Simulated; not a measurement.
# Timings for C6H19HfN3Se: LDA, CCSD(T) and more

C6H19HfN3Se has 30 atoms, and is taken here as neutral and with spin multiplicity 1. A run at the CCSD(T)/def2-TZVPP level (649 basis functions) took 3.6 min, on one NVIDIA H100 GPU and 11 threads of an AMD EPYC 7R13 (Zen 3).

Neighbour distances include: Hf–Se 2.64 Å, Hf–N 2.03 to 2.04 Å, Hf–C 2.99 to 3.02 Å, C–N 1.44 to 1.45 Å. Single points, run with an electronic-structure code. Settings: core potential. Each run used one NVIDIA H100 GPU and 11 threads of an AMD EPYC 7R13 (Zen 3).

| Method | Basis | Energy (hartree) | Correlation energy (hartree) | HOMO–LUMO gap (eV) | Dipole (D) | Wall time | Notes |
| --- | --- | --- | --- | --- | --- | --- | --- |
| LDA | def2-TZVPP (649 functions) | −2847.05301 | – | 3.93 | – | 2.9 s |  |
| revPBE-D4 | def2-TZVPP (649 functions) | −2853.99576 | – | 4.04 | – | 3.0 s |  |
| B97M-V | def2-TZVPP (649 functions) | −2853.75073 | – | 4.51 | – | 4.6 s |  |
| r²SCAN-D4 | def2-TZVPP (649 functions) | −2853.97868 | – | 4.47 | 3.25 | 3.6 s | also forces |
| HSE06-D4 | def2-TZVPP (649 functions) | −2853.41404 | – | 5.25 | – | 3.3 s |  |
| PBE0-D4 | def2-TZVPP (649 functions) | −2853.43736 | – | 6.01 | – | 3.2 s |  |
| r²SCAN0-D4 | def2-TZVPP (649 functions) | −2853.88516 | – | 6.32 | – | 3.2 s |  |
| B2PLYP | def2-TZVPP (649 functions) | −2853.35554 | – | – | – | 4.9 s | 18 frozen orbitals |
| MP2 | def2-QZVPP (1253 functions) | −2852.06254 | −2.77387 | – | – | 11 s | 18 frozen orbitals |
| RPA@PBE | def2-TZVPP (649 functions) | −2852.79802 | −3.71941 | – | – | 6.5 s | 18 frozen orbitals |
| CCSD(T) | def2-TZVPP (649 functions) | −2851.71732 | −2.49565 | – | – | 3.6 min | 18 frozen orbitals |

No ratio to LDA/def2-TZVPP is drawn for the higher levels, because of different settings or a GPU on a shared host.

The CCSD(T)/def2-TZVPP run was launched with `dft run in.yaml --threads 11 --pin off --events-out ev --progress --plain --max-ram 174080MiB --backend cuda --devices 0, --max-vram 75GiB`.

Each time is the wall time of a single run on a shared host, where other jobs can slow it. The times of the program are those of a development build of December 2026. Unless noted, its times include a search for a lower state from other starts. The results hold for the settings shown, and need not be converged.
